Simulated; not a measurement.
# How long does HSE06 take for Zr8NO15?

The system is a supercell of composition Zr8NO15 with a charge of −1 per cell. A run at the HSE06 level (24 atoms, 1×1×1 shifted k mesh) needed 11 s, on 8 threads of an Arm Neoverse V2, building on an earlier run. Every run below took under a minute.

Cell: 24 atoms, edges of 7.358 Å, angles of 121°, 121° and 88.2°, 11.55 Å³ per atom. Single points with forces, computed with an electronic-structure code. Settings: a 1×1×1 shifted k mesh; no spin polarisation. Hardware for each run: 8 threads of an Arm Neoverse V2.

| Method | Basis | Gap (eV) | Largest force (eV/Å) | Wall time | Notes |
| --- | --- | --- | --- | --- | --- |
| PBE | PAW (an earlier set), 550 eV | 4.22 | 0.005 | 2.1 s |  |
| r²SCAN | PAW (an earlier set), 500 eV | 4.65 | 0.042 | 3.0 s |  |
| HSE06 | PAW (an earlier set), 420 eV | 5.72 | 0.107 | 11 s | started from an earlier run; also populations and analysis of states |

No ratio to PBE is drawn for r²SCAN or HSE06, since the runs differ in settings.

The HSE06 run was launched with `dft run input.yaml --threads 8 --pin off --max-ram 18841MiB --backend cpu --events-out ev --progress --plain --runs-dir out`.

Each time is the wall time of a single run on a shared host, where other jobs can slow it. The program was a development build of December 2026, and later builds may differ in speed. Gaps lie between the cell's highest filled and lowest empty level on the k mesh. The 1×1×1 mesh is coarse, and a denser one would cost more. Results belong to these settings; their convergence is not shown here.
